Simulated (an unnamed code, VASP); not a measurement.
The cost of calculations on UBi2O6

The system is a crystal of composition UBi2O6. A relaxation at fixed volume at the r²SCAN level (9 atoms, 6×6×2 k mesh) finished in 72 s in the unnamed code, on 8 threads of an Arm Neoverse N1.

Starting cell: 9 atoms, space group P-3m1, edges of 3.930, 3.930 and 9.576 Å, angles of 90°, 90° and 60°, 14.23 Å³ per atom. Relaxation at fixed volume, run with the unnamed code. Settings: plane waves to 500 eV with PAW; a 6×6×2 k mesh; no spin polarisation. r²SCAN took 72 s on 8 threads of an Arm Neoverse N1. Result: gap 1.71 eV.

The cell is the same as at the start above. Single point with forces and stress, run with VASP 6.6.1. Settings: plane waves to 600 eV with PAW (Bi_d, O, U); a 6×6×2 k mesh; no spin polarisation; PBE. Result: gap 1.42 eV, pressure −0.2 GPa, largest force 0.053 eV/Å.

The r²SCAN run was launched with:
    dft run input.yaml --threads 8 --pin off --max-ram 14336MiB --backend cpu --events-out ev --progress --plain --runs-dir out

Times are wall-clock times, each measured once on a shared host, where other jobs can slow it. The times of the unnamed code are those of a development build of December 2026. Gaps are read on the k mesh, which can miss the band edges. Results belong to these settings; their convergence is not shown here.
